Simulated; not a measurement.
# The cost of calculations on ZnHSCl

ZnHSCl has 4 atoms, and is taken here with a charge of −1 and with spin multiplicity 2. A run at the MP2/x2c-TZVPPall level (162 basis functions) needed 10 s, on 4 threads of an Arm Neoverse V2. Every run below took under a minute.

Neighbour distances: Zn–Cl 2.11 Å, Zn–S 2.17 Å, S–H 1.35 Å. Single point, run with an electronic-structure code. Settings: def2-TZVPD (152 functions); unrestricted; no search from other starts. PBE0 took 8.1 s on 2 threads of an Arm Neoverse N1. Result: energy −2637.96803 hartree.

Another geometry was used too. Neighbour distances: Zn–Cl 2.10 Å, Zn–S 2.15 Å, S–H 1.35 Å. Single point with forces, computed with an electronic-structure code. Settings: x2c-TZVPPall (162 functions); unrestricted. MP2 (no frozen orbitals) took 10 s on 4 threads of an Arm Neoverse V2. Result: energy −2656.04351 hartree, correlation energy −1.60345 hartree.

The MP2/x2c-TZVPPall run was launched with `dft run in.yaml --threads 4 --pin off --events-out ev --progress --plain --max-ram 10444MiB`.

Each time is the wall time of a single run on a shared host, where other jobs can slow it. The program was a development build of December 2026, and later builds may differ in speed. Unless noted, its times include a search for a lower state from other starts. The results hold for the settings shown, and need not be converged.
